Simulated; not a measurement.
# Mo4Se8O3: results and run times by method

The system is a slab of composition Mo4Se8O3. A run at the r²SCAN level (15 atoms, 4×4×1 k mesh) needed 1.8 min, on 4 threads of an Arm Neoverse N1.

Cell: 15 atoms, edges of 6.584, 6.584 and 21.226 Å, angles of 90°, 90° and 120°. Single points with forces, computed with an electronic-structure code. Settings: no spin polarisation.

| Method | Basis | k mesh | Gap (eV) | Largest force (eV/Å) | Wall time | Hardware | Notes |
| --- | --- | --- | --- | --- | --- | --- | --- |
| PBE | PAW, 420 eV | 5×5×1 | 0.31 | 2.753 | 47 s | 4 threads, Arm Neoverse V2 | also fields on a grid |
| r²SCAN | PAW, 500 eV | 4×4×1 | 0.34 | 2.646 | 1.8 min | 4 threads, Arm Neoverse N1 |  |

No cost ratio is given, since the runs differ in hardware and settings. The forces show that the atoms are well away from equilibrium.

The r²SCAN run was launched with `dft run input.yaml --threads 4 --pin off --max-ram 65536MiB --backend cpu --events-out ev --progress --plain --runs-dir out`.

Times are wall-clock times, each measured once, in some cases on a host shared with other jobs. The times of the program are those of a development build of December 2026. Gaps lie between the cell's highest filled and lowest empty level on the k mesh. Results belong to these settings; their convergence is not shown here.
